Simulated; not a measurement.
# Timings for C2H4BS: PBE, CCSD(T) and more

C2H4BS has 8 atoms, and is taken here with a charge of +1 and with spin multiplicity 1. A run at the CCSD(T)/def2-TZVPP level (191 basis functions) needed 40 s, on 2 threads of an Arm Neoverse V2. Every run below took under a minute.

Neighbour distances include: B–S 1.70 Å, C–C 1.35 Å, B–C 1.46 Å, S–H 1.36 Å. Single points, computed with an electronic-structure code. Settings: def2-TZVPP (191 functions). Each one ran with 2 threads of an Arm Neoverse V2.

| Method | Energy (hartree) | Correlation energy (hartree) | HOMO–LUMO gap (eV) | Wall time | Notes |
| --- | --- | --- | --- | --- | --- |
| PBE-D4 | −501.08830 | – | – | 1.9 s |  |
| r²SCAN-D4 | −501.31011 | – | – | 4.0 s |  |
| B3LYP-D4 | −501.43821 | – | – | 2.4 s |  |
| PBE0-D4 | −501.13251 | – | 6.03 | 2.5 s |  |
| ωB97M-V | −501.33045 | – | – | 7.5 s |  |
| CCSD(T) | −500.68428 | −0.62845 | – | 40 s | 8 frozen orbitals |

At the same numerical settings on the same kind of machine, r²SCAN-D4 took about 2.1 times as long as PBE-D4, ωB97M-V about 4.0 times and CCSD(T) about 21 times.

The CCSD(T) run was launched with `dft run in.yaml --threads 2 --pin off --events-out ev --progress --plain --max-ram 4352MiB`.

Times are wall-clock times, each measured once on a host shared with other jobs, which makes it rough. The program was a development build of December 2026, and later builds may differ in speed. Unless noted, its times include a search for a lower state from other starts. Results belong to these settings; their convergence is not shown here.
